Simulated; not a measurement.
B17N17Se: results and run times by method

The system is a supercell of composition B17N17Se with a charge of −2 per cell. A run at the HSE06 level (35 atoms, 1×1×1 shifted k mesh) needed 17 s, on 8 threads of an Arm Neoverse V1, building on an earlier run. Every run below took under a minute.

Cell: 35 atoms, edges of 7.465, 7.465 and 6.495 Å, angles of 90°, 90° and 120°, 8.96 Å³ per atom. Single points with forces, run with an electronic-structure code. Settings: a 1×1×1 shifted k mesh; no spin polarisation. Each one ran with 8 threads of an Arm Neoverse V1.

Method  Basis                         Gap (eV)  Largest force (eV/Å)  Wall time  Notes
PBE     PAW (an earlier set), 550 eV  3.09      0.016                 3.4 s
r²SCAN  PAW (an earlier set), 500 eV  3.56      0.275                 4.8 s
HSE06   PAW (an earlier set), 420 eV  4.33      0.405                 17 s       started from an earlier run; also populations and analysis of states

No ratio to PBE is drawn for r²SCAN or HSE06, since the runs differ in settings.

The HSE06 run was launched with:
    dft run input.yaml --threads 8 --pin off --max-ram 18841MiB --backend cpu --events-out ev --progress --plain --runs-dir out

Each time is the wall time of a single run on a host shared with other jobs, which makes it rough. The times of the program are those of a development build of December 2026. Gaps lie between the cell's highest filled and lowest empty level on the k mesh. The 1×1×1 mesh is coarse, and a denser one would cost more. Results belong to these settings; their convergence is not shown here.
